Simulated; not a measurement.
Timings for Si3H2OF: PBE0, CCSD(T) and more

Si3H2OF has 7 atoms, and is taken here as neutral and with spin multiplicity 2. A run at the CCSD(T)/def2-SVP level (92 basis functions) took 9.0 s, on 2 threads of an Intel Xeon 6975P-C (Granite Rapids).

Neighbour distances: Si–Si 2.29 to 2.51 Å, Si–F 1.63 Å, Si–O 1.68 to 1.73 Å, Si–H 1.49 to 1.50 Å. Single points, run with an electronic-structure code. Settings: unrestricted. Each run used 2 threads of an Intel Xeon 6975P-C (Granite Rapids).

Method   Basis                       Energy (hartree)  Correlation energy (hartree)  Dipole (D)  Wall time  Notes
PBE0     def2-TZVPD (227 functions)  −1044.38393       –                             2.30        10 s       also forces
MP2      def2-TZVPP (216 functions)  −1043.23570       −0.79818                      –           7.8 s      17 frozen orbitals
CCSD(T)  def2-SVP (92 functions)     −1042.56598       −0.67755                      –           9.0 s      17 frozen orbitals

No ratio to PBE0/def2-TZVPD is drawn for MP2/def2-TZVPP or CCSD(T)/def2-SVP, since the runs differ in settings.

The CCSD(T)/def2-SVP run was launched with:
    dft run input.yaml --threads 2 --pin off --max-ram 4350MiB --events-out events.jsonl --progress --plain --runs-dir runs

Times are wall-clock times, each measured once on a host shared with other jobs, which makes it rough. The program was a development build of December 2026, and later builds may differ in speed. Unless noted, its times include a search for a lower state from other starts. The results hold for the settings shown, and need not be converged.
